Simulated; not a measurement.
# InPH3F3 at 3 levels of theory: results, times and hardware

InPH3F3 has 8 atoms, and is taken here with a charge of −1 and with spin multiplicity 2. A run at the PBE0-D4/def2-TZVPD level (246 basis functions) finished in 44 s, on 4 threads of an Intel Xeon at 2.5 GHz, building on an earlier run. Every run below took under a minute.

Neighbour distances: In–P 2.83 Å, P–F 1.59 Å, In–H 1.73 Å. Single points, run with an electronic-structure code. Settings: def2-TZVPD (246 functions); unrestricted; no search from other starts; core potential; started from an earlier run. Each one ran with 4 threads of an Intel Xeon at 2.5 GHz.

| Method | Energy (hartree) | Wall time |
| --- | --- | --- |
| PBE-D4 | −832.60161 | 22 s |
| r²SCAN-D4 | −832.95863 | 41 s |
| PBE0-D4 | −832.61774 | 44 s |

No ratio to PBE-D4 is drawn for r²SCAN-D4 or PBE0-D4, because of a start from an earlier run. The highest filled level lies above zero in at least one run, where the extra charge is then held only by the finite basis.

The PBE0-D4 run was launched with `dft run in.yaml --threads 4 --pin off --events-out ev --progress --plain --max-ram 3916MiB`.

Times are wall-clock times, each measured once on a shared host, where other jobs can slow it. The times of the program are those of a development build of December 2026. Results belong to these settings; their convergence is not shown here.
